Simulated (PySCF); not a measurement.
# How long does PBE0 take for C3H5ClN?

C3H5ClN (SMILES [NH+]#CCCCl) has 10 atoms, and is taken here with a charge of +1 and with spin multiplicity 1. An NMR calculation at the PBE0/pcSseg-1 level (117 basis functions) took 6.1 s in PySCF, on 1 thread of an Arm Neoverse V1. Every run below took under ten seconds.

Neighbour distances include: C–Cl 1.76 Å, C–N 1.15 Å, C–C 1.44 to 1.54 Å, N–H 1.02 Å. NMR calculation, computed with PySCF 2.14.0 (with in-house routines). Settings: pcSseg-1 (117 functions); density fitting. PBE0 took 6.1 s on 1 thread of an Arm Neoverse V1. Result: mean C shielding 125.5 ppm, mean H shielding 26.94 ppm, HOMO–LUMO gap 5.73 eV.

The geometry is the same as above. Single point, computed with PySCF 2.14.0 (with in-house routines). Settings: def2-TZVP (191 functions); density fitting; continuum solvent, toluene. ωB97X-D3(BJ) took 6.8 s on 1 thread of an Arm Neoverse V1. Result: energy −632.18646 hartree, HOMO–LUMO gap 11.30 eV.

Times are wall-clock times, each measured once on a shared host, where other jobs can slow it. The results hold for the settings shown, and need not be converged.
